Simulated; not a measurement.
What PBEsol and HSE06 cost for In31O49

The system is a supercell of composition In31O49 with a charge of −2 per cell. A run at the HSE06 level (80 atoms, 1×1×1 shifted k mesh) finished in 81 s, on one NVIDIA GB300 GPU and 8 threads of an Arm Neoverse V2. Every run below took under five minutes.

Cell: 80 atoms, edges of 10.161 Å, angles of 90°, 13.12 Å³ per atom. Single point with forces, populations and analysis of states, run with an electronic-structure code. Settings: plane waves to 420 eV with PAW; a 1×1×1 shifted k mesh; spin-polarised; symmetry off. HSE06 took 81 s on one NVIDIA GB300 GPU and 8 threads of an Arm Neoverse V2. Result: gap 2.94 eV, largest force 0.384 eV/Å, net moment 3.00 μB.

Starting cell: 80 atoms, edges of 10.161 Å, angles of 90°, 13.12 Å³ per atom. Its atoms' positions may differ from those above. Relaxation of the atoms, computed with an electronic-structure code. Further output: populations. Settings: plane waves to 420 eV with PAW; a 1×1×1 shifted k mesh; spin-polarised; symmetry off. PBEsol took 10 s on one NVIDIA GB300 GPU and 8 threads of an Arm Neoverse V2. Result: gap 1.39 eV, net moment 3.00 μB.

The HSE06 run was launched with:
    dft run in.yaml --threads 8 --pin off --max-ram 118750MiB --runs-dir r --events-out ev --progress --plain --backend cuda --devices 0,

Times are wall-clock times, each measured once on a host shared with other jobs, which makes it rough. Other jobs may have used the GPU too. The program was a development build of December 2026, and later builds may differ in speed. With spin, its times can include a search for a lower state. Gaps lie between the cell's highest filled and lowest empty level on the k mesh. The results hold for the settings shown, and need not be converged.
